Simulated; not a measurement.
# Li6 at 4 levels of theory: results, times and hardware

Li6 has 6 atoms, and is taken here with a charge of −1 and with spin multiplicity 2. A run at the CCSD(T)/def2-TZVPD level (102 basis functions) finished in 7.5 s, on 4 threads of an Intel Xeon Platinum 8581C (Emerald Rapids), building on an earlier run. Every run below took under ten seconds.

Neighbour distances: Li–Li 2.67 to 2.89 Å. Single points, computed with an electronic-structure code. Settings: def2-TZVPD (102 functions); unrestricted. Hardware for each run: 4 threads of an Intel Xeon Platinum 8581C (Emerald Rapids).

| Method | Energy (hartree) | Correlation energy (hartree) | Wall time | Notes |
| --- | --- | --- | --- | --- |
| PBE | −44.98610 | – | 0.85 s | no search from other starts; started from an earlier run |
| r²SCAN | −45.08455 | – | 3.7 s | no search from other starts; started from an earlier run |
| PBE0 | −45.00833 | – | 4.4 s |  |
| CCSD(T) | −44.99191 | −0.32258 | 7.5 s | no frozen orbitals; no search from other starts; started from an earlier run |

No ratio to PBE is drawn for r²SCAN, PBE0 or CCSD(T), because of different settings or a start from an earlier run. The highest filled level lies above zero in at least one run, where the extra charge is then held only by the finite basis. ⟨S²⟩ of the unrestricted determinant reaches 1.72, against 0.75 for a pure spin state. The T1 diagnostic reaches 0.089, so coupled cluster is less dependable here than usual.

The CCSD(T) run was launched with `dft run in.yaml --threads 4 --pin off --events-out ev --progress --plain --max-ram 3916MiB`.

Each time is the wall time of a single run on a host shared with other jobs, which makes it rough. The program was a development build of December 2026, and later builds may differ in speed. Unless noted, its times include a search for a lower state from other starts. The results hold for the settings shown, and need not be converged.
